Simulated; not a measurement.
# The cost of calculations on NiN2H6Br2

NiN2H6Br2 has 11 atoms, and is taken here with a charge of −1 and with spin multiplicity 2. A run at the PBE0-D4/def2-TZVPD level (290 basis functions) took 25 s, on 4 threads of an Arm Neoverse V2.

Neighbour distances: Ni–Br 2.31 Å, Ni–N 1.95 Å, N–H 1.03 to 1.04 Å. Single points, run with an electronic-structure code. Settings: def2-TZVPD (290 functions); unrestricted; no search from other starts. Each run used 4 threads of an Arm Neoverse V2.
- PBE-D4 (started from an earlier run): 10 s; energy −6768.87751 hartree
- r²SCAN-D4 (started from an earlier run): 21 s; energy −6769.90915 hartree
- PBE0-D4: 25 s; energy −6769.04487 hartree

No ratio to PBE-D4 is drawn for r²SCAN-D4 or PBE0-D4, because of different settings or a start from an earlier run. The highest filled level lies above zero in at least one run, where the extra charge is then held only by the finite basis.

The PBE0-D4 run was launched with `dft run in.yaml --threads 4 --pin off --events-out ev --progress --plain --max-ram 8704MiB`.

Times are wall-clock times, each measured once on a shared host, where other jobs can slow it. The program was a development build of December 2026, and later builds may differ in speed. The results hold for the settings shown, and need not be converged.
